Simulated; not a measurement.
# How long does CCSD(T) take for CH6KOSi?

CH6KOSi has 10 atoms, and is taken here with a charge of +1 and with spin multiplicity 1. A run at the CCSD(T)/def2-TZVPPD level (263 basis functions) took 2.7 min, on 4 threads of an Arm Neoverse V1.

Neighbour distances include: K–O 3.28 Å, Si–O 1.67 Å, C–O 1.43 Å, Si–H 1.48 to 1.49 Å. Single points, run with an electronic-structure code. Settings: def2-TZVPPD (263 functions). Each one ran with 4 threads of an Arm Neoverse V1.

| Method | Energy (hartree) | Correlation energy (hartree) | HOMO–LUMO gap (eV) | Wall time | Notes |
| --- | --- | --- | --- | --- | --- |
| PBE-D4 | −1005.76535 | – | – | 2.8 s |  |
| r²SCAN-D4 | −1006.15066 | – | – | 6.5 s |  |
| B3LYP-D4 | −1006.33297 | – | – | 4.0 s |  |
| PBE0-D4 | −1005.85438 | – | 6.67 | 3.9 s |  |
| ωB97M-V | −1006.17302 | – | – | 14 s |  |
| CCSD(T) | −1005.03729 | −0.77025 | – | 2.7 min | 12 frozen orbitals |

On like hardware and at like settings, r²SCAN-D4 took about 2.3 times as long as PBE-D4, ωB97M-V about 4.8 times and CCSD(T) about 57 times.

The CCSD(T) run was launched with `dft run in.yaml --threads 4 --pin off --events-out ev --progress --plain --max-ram 9574MiB`.

Times are wall-clock times, each measured once on a shared host, where other jobs can slow it. The program was a development build of December 2026, and later builds may differ in speed. Unless noted, its times include a search for a lower state from other starts. The results hold for the settings shown, and need not be converged.
